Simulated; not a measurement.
# Timings for PNHO: r²SCAN and PBE0

PNHO (SMILES O[N+]#P) has 4 atoms, and is taken here with a charge of +1 and with spin multiplicity 3, which need not be its ground state. A run at the PBE0/def2-TZVPD level (129 basis functions) needed 42 s, on 1 thread of an Intel Xeon at 2.5 GHz (Skylake/Cascade Lake). Every run below took under a minute.

Neighbour distances: P–N 1.47 Å, N–O 1.27 Å, O–H 0.98 Å. Single point, run with an electronic-structure code. Settings: def2-TZVPD (129 functions); unrestricted. PBE0 took 42 s on 1 thread of an Intel Xeon at 2.5 GHz (Skylake/Cascade Lake). Result: energy −471.21408 hartree.

Another geometry was used too. Neighbour distances: P–N 1.47 Å, N–O 1.28 Å, O–H 0.98 Å. Single point, run with an electronic-structure code. Settings: def2-SVP (51 functions); unrestricted; no search from other starts. r²SCAN-D4 took 6.3 s on 1 thread of an Intel Xeon at 2.5 GHz (Skylake/Cascade Lake). Result: energy −471.10906 hartree.

The PBE0/def2-TZVPD run was launched with `dft run input.yaml --threads 1 --pin off --max-ram 2610MiB --events-out events.jsonl --progress --plain --runs-dir runs`.

Each time is the wall time of a single run on a shared host, where other jobs can slow it. The times of the program are those of a development build of December 2026. Unless noted, its times include a search for a lower state from other starts. Results belong to these settings; their convergence is not shown here.
